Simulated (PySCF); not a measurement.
# What PBE0 and B3LYP cost for C7H11OP

C7H11OP (SMILES C=CP1CC=C(OC)C1) has 20 atoms, and is taken here as neutral and with spin multiplicity 1. An NMR calculation at the B3LYP/pcSseg-1 level (215 basis functions) took 36 s in PySCF, on 1 thread of an Arm Neoverse V2. Every run below took under a minute.

Neighbour distances: C–P 1.83 to 1.88 Å, C–O 1.34 to 1.40 Å, C–C 1.34 to 1.50 Å, C–H 1.09 to 1.11 Å. NMR calculations, run with PySCF 2.14.0 (with in-house routines). Settings: pcSseg-1 (215 functions); density fitting. Hardware for each run: 1 thread of an Arm Neoverse V2.

| Method | Mean C shielding (ppm) | Mean H shielding (ppm) | HOMO–LUMO gap (eV) | Wall time | Notes |
| --- | --- | --- | --- | --- | --- |
| B3LYP | 80.8 | 27.48 | 5.71 | 36 s |  |
| PBE0 | 86.8 | 27.19 | 6.08 | 40 s | continuum solvent, tetrahydrofuran |

No cost ratio is given, since the runs differ in settings.

Each time is the wall time of a single run on a host shared with other jobs, which makes it rough. Results belong to these settings; their convergence is not shown here.
